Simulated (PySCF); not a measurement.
# C2H10B2N2: results and run times by method

C2H10B2N2 (SMILES C=C[BH-]1[NH2+][BH2-][NH2+]1) has 16 atoms, and is taken here as neutral and with spin multiplicity 1. An NMR calculation at the PBE0/pcSseg-1 level (152 basis functions) finished in 22 s in PySCF, on 1 thread of an Arm Neoverse V1.

Neighbour distances include: C–C 1.32 Å, B–N 1.58 to 1.59 Å, B–C 1.59 Å, N–H 1.01 Å. NMR calculations, run with PySCF 2.14.0 (with in-house routines). Settings: density fitting. Each one ran with 1 thread of an Arm Neoverse V1.
- OPBE (IGLO-II, 192 functions; also field gradients): 35 s; mean C shielding 56.1 ppm, mean H shielding 28.45 ppm, HOMO–LUMO gap 5.44 eV
- B97-2 (STO-3G, 40 functions): 2.9 s; mean C shielding 125.0 ppm, mean H shielding 30.18 ppm, HOMO–LUMO gap 8.98 eV
- PBE0 (pcSseg-1, 152 functions; also field gradients): 22 s; mean C shielding 44.6 ppm, mean H shielding 28.17 ppm, HOMO–LUMO gap 7.51 eV

No ratio to OPBE/IGLO-II is drawn for B97-2/STO-3G or PBE0/pcSseg-1, since the runs differ in settings.

Each time is the wall time of a single run on a shared host, where other jobs can slow it. Results belong to these settings; their convergence is not shown here.
